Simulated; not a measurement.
# How long does CCSD(T) take for C3H7NO2?

C3H7NO2 (SMILES CC1(N)OCO1) has 13 atoms, and is taken here as neutral and with spin multiplicity 1. A run at the CCSD(T)/def2-TZVPP level (284 basis functions) took 4.7 min, on 4 threads of an Arm Neoverse V2.

Neighbour distances include: C–O 1.41 to 1.45 Å, C–N 1.40 Å, C–C 1.51 Å, N–H 1.01 Å. Single points, computed with an electronic-structure code. Each run used 4 threads of an Arm Neoverse V2.

| Method | Basis | Energy (hartree) | Correlation energy (hartree) | HOMO–LUMO gap (eV) | Dipole (D) | Wall time | Notes |
| --- | --- | --- | --- | --- | --- | --- | --- |
| PBE-D4 | def2-TZVPP (284 functions) | −323.46692 | – | 5.97 | 1.12 | 2.4 s | also forces |
| r²SCAN-D4 | def2-TZVPP (284 functions) | −323.66422 | – | 7.02 | 1.13 | 4.4 s | also forces |
| PBE0-D4 | def2-TZVPP (284 functions) | −323.48186 | – | 8.38 | – | 2.6 s |  |
| ωB97M-V | def2-TZVPP (284 functions) | −323.71923 | – | 12.17 | 1.10 | 10 s | also forces |
| ωB97X-V | def2-TZVPP (284 functions) | −323.73995 | – | 12.71 | – | 7.0 s |  |
| B2PLYP | def2-TZVPP (284 functions) | −323.58646 | – | – | – | 5.5 s | 6 frozen orbitals |
| MP2 | def2-QZVPP (552 functions) | −323.23864 | −1.26701 | – | – | 25 s | 6 frozen orbitals |
| CCSD(T) | def2-TZVPP (284 functions) | −323.21936 | −1.26258 | – | – | 4.7 min | 6 frozen orbitals |

On like hardware and at like settings, r²SCAN-D4/def2-TZVPP took about 1.8 times as long as PBE-D4/def2-TZVPP, and ωB97M-V/def2-TZVPP about 4.2 times. No ratio to PBE-D4/def2-TZVPP is drawn for the other higher levels, since the runs differ in settings.

The CCSD(T)/def2-TZVPP run was launched with `dft run in.yaml --threads 4 --pin off --events-out ev --progress --plain --max-ram 10444MiB`.

Times are wall-clock times, each measured once on a host shared with other jobs, which makes it rough. The times of the program are those of a development build of December 2026. Unless noted, its times include a search for a lower state from other starts. Results belong to these settings; their convergence is not shown here.
